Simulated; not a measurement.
# The cost of calculations on LiGaSe2

The system is a crystal of composition LiGaSe2. A run at the HSE06 level (4 atoms, 6×6×2 k mesh) needed 53 s, on 4 threads of an Arm Neoverse N1. Every run below took under a minute.

Cell: 4 atoms, space group P3m1, edges of 3.996, 3.996 and 6.746 Å, angles of 90°, 90° and 120°, 23.32 Å³ per atom. Single points with forces and stress, run with an electronic-structure code. Settings: no spin polarisation. Each run used 4 threads of an Arm Neoverse N1.
- r²SCAN (plane waves to 500 eV with PAW; 6×6×4 mesh): 8.1 s; gap 0.38 eV, pressure 0.0 GPa, largest force 0.003 eV/Å
- HSE06 (plane waves to 420 eV with PAW; 6×6×2 mesh): 53 s; gap 0.88 eV, pressure 0.2 GPa, largest force 0.067 eV/Å

No cost ratio is given, since the runs differ in settings.

The HSE06 run was launched with `dft run input.yaml --threads 4 --pin off --max-ram 3686MiB --backend cpu --events-out ev --progress --plain --runs-dir out`.

Each time is the wall time of a single run on a host shared with other jobs, which makes it rough. The program was a development build of December 2026, and later builds may differ in speed. Gaps are read on the k mesh, which can miss the band edges. The results hold for the settings shown, and need not be converged.
